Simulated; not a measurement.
# What PBE and CCSD(T) cost for B3H3

B3H3 has 6 atoms, and is taken here as neutral and with spin multiplicity 1. A run at the CCSD(T)/def2-TZVPPD level (162 basis functions) needed 8.0 s, on 4 threads of an Arm Neoverse V1, building on an earlier run. Every run below took under ten seconds.

Neighbour distances: B–B 1.55 to 1.74 Å, B–H 1.20 Å. Single points, run with an electronic-structure code. Settings: no search from other starts; started from an earlier run. Each run used 4 threads of an Arm Neoverse V1.

| Method | Basis | Energy (hartree) | Correlation energy (hartree) | HOMO–LUMO gap (eV) | Wall time | Notes |
| --- | --- | --- | --- | --- | --- | --- |
| PBE-D4 | def2-TZVPD (138 functions) | −76.09834 | – | 1.09 | 0.75 s |  |
| r²SCAN-D4 | def2-TZVPD (138 functions) | −76.17028 | – | 1.41 | 1.4 s |  |
| PBE0-D4 | def2-TZVPD (138 functions) | −76.11167 | – | 2.96 | 0.85 s |  |
| CCSD(T) | def2-TZVPPD (162 functions) | −76.00952 | −0.35506 | – | 8.0 s | 3 frozen orbitals |

No ratio to PBE-D4/def2-TZVPD is drawn for r²SCAN-D4/def2-TZVPD, PBE0-D4/def2-TZVPD or CCSD(T)/def2-TZVPPD, because of different settings or a start from an earlier run.

The CCSD(T)/def2-TZVPPD run was launched with `dft run in.yaml --threads 4 --pin off --events-out ev --progress --plain --max-ram 3916MiB`.

Each time is the wall time of a single run on a host shared with other jobs, which makes it rough. The program was a development build of December 2026, and later builds may differ in speed. The results hold for the settings shown, and need not be converged.
